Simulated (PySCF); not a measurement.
# The cost of calculations on C3H5NSi

C3H5NSi (SMILES C#C[SiH2]N=C) has 10 atoms, and is taken here as neutral and with spin multiplicity 1. An NMR calculation at the B3LYP/pcSseg-2 level (257 basis functions) took 24 s in PySCF, on 1 thread of an Arm Neoverse V1.

Neighbour distances include: Si–N 1.75 Å, Si–C 1.84 Å, C–N 1.26 Å, C–C 1.22 Å. NMR calculations, computed with PySCF 2.14.0 (with in-house routines). Settings: pcSseg-2 (257 functions); density fitting. Hardware for each run: 1 thread of an Arm Neoverse V1.
- BP86: 33 s; mean C shielding 56.2 ppm, mean H shielding 25.06 ppm, HOMO–LUMO gap 3.79 eV
- PBE: 35 s; mean C shielding 55.8 ppm, mean H shielding 24.99 ppm, HOMO–LUMO gap 3.76 eV
- B3LYP: 24 s; mean C shielding 55.8 ppm, mean H shielding 25.39 ppm, HOMO–LUMO gap 5.79 eV
- CAM-B3LYP: 32 s; mean C shielding 55.6 ppm, mean H shielding 25.37 ppm, HOMO–LUMO gap 8.86 eV
- PBE0: 24 s; mean C shielding 58.5 ppm, mean H shielding 25.19 ppm, HOMO–LUMO gap 6.26 eV

At the same numerical settings on the same kind of machine, PBE0 took about 0.70 times as long as PBE. A ratio under one can come from fewer iterations or a quieter host.

Each time is the wall time of a single run on a shared host, where other jobs can slow it. The results hold for the settings shown, and need not be converged.
